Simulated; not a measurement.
# What r²SCAN and CCSD(T) cost for C3H6BFO2

C3H6BFO2 (SMILES CC1COB(F)O1) has 13 atoms, and is taken here as neutral and with spin multiplicity 1. A run at the CCSD(T)/def2-SVP level (128 basis functions) needed 23 s, on 2 threads of an Intel Xeon. Every run below took under a minute.

Neighbour distances include: C–O 1.43 to 1.44 Å, B–F 1.32 Å, B–O 1.36 to 1.37 Å, C–C 1.51 to 1.55 Å. Single points, computed with an electronic-structure code. Hardware for each run: 2 threads of an Intel Xeon.
- MP2 (def2-TZVPP, 301 functions; 7 frozen orbitals): 13 s; energy −392.58184 hartree, correlation energy −1.30623 hartree
- CCSD(T) (def2-SVP, 128 functions; 7 frozen orbitals): 23 s; energy −391.92353 hartree, correlation energy −1.11182 hartree

No cost ratio is given, since the runs differ in settings.

Another geometry was used too. Neighbour distances include: C–O 1.42 Å, B–F 1.32 Å, B–O 1.36 Å, C–C 1.52 to 1.56 Å. Single point, computed with an electronic-structure code. Settings: def2-SVP (128 functions); no search from other starts. r²SCAN-D4 took 4.2 s on 2 threads of an Intel Xeon. Result: energy −392.72879 hartree.

The CCSD(T)/def2-SVP run was launched with `dft run input.yaml --threads 2 --pin off --max-ram 4350MiB --events-out events.jsonl --progress --plain --runs-dir runs`.

Each time is the wall time of a single run on a shared host, where other jobs can slow it. The program was a development build of December 2026, and later builds may differ in speed. Unless noted, its times include a search for a lower state from other starts. Results belong to these settings; their convergence is not shown here.
